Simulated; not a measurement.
# How long does r²SCAN take for C5H7NS2?

C5H7NS2 (SMILES CC1(C#N)SCCS1) has 15 atoms, and is taken here as neutral and with spin multiplicity 1. A run at the r²SCAN-D4/def2-SVP level (155 basis functions) needed 2.5 s, on 4 threads of an Arm Neoverse V1. Every run below took under ten seconds.

Neighbour distances: C–S 1.82 to 1.87 Å, C–N 1.14 Å, C–C 1.44 to 1.52 Å, C–H 1.09 Å. Single points, computed with an electronic-structure code. Each run used 4 threads of an Arm Neoverse V1.
- r²SCAN-D4 (def2-SVP, 155 functions; no search from other starts): 2.5 s; energy −1045.22680 hartree
- HF (STO-3G, 55 functions): 0.26 s; energy −1031.20928 hartree

No ratio is drawn from the two times, since the runs differ in settings.

The r²SCAN-D4/def2-SVP run was launched with `dft run input.yaml --threads 4 --pin off --max-ram 7830MiB --events-out events.jsonl --progress --plain --runs-dir runs`.

Each time is the wall time of a single run on a host shared with other jobs, which makes it rough. The times of the program are those of a development build of December 2026. Unless noted, its times include a search for a lower state from other starts. Results belong to these settings; their convergence is not shown here.
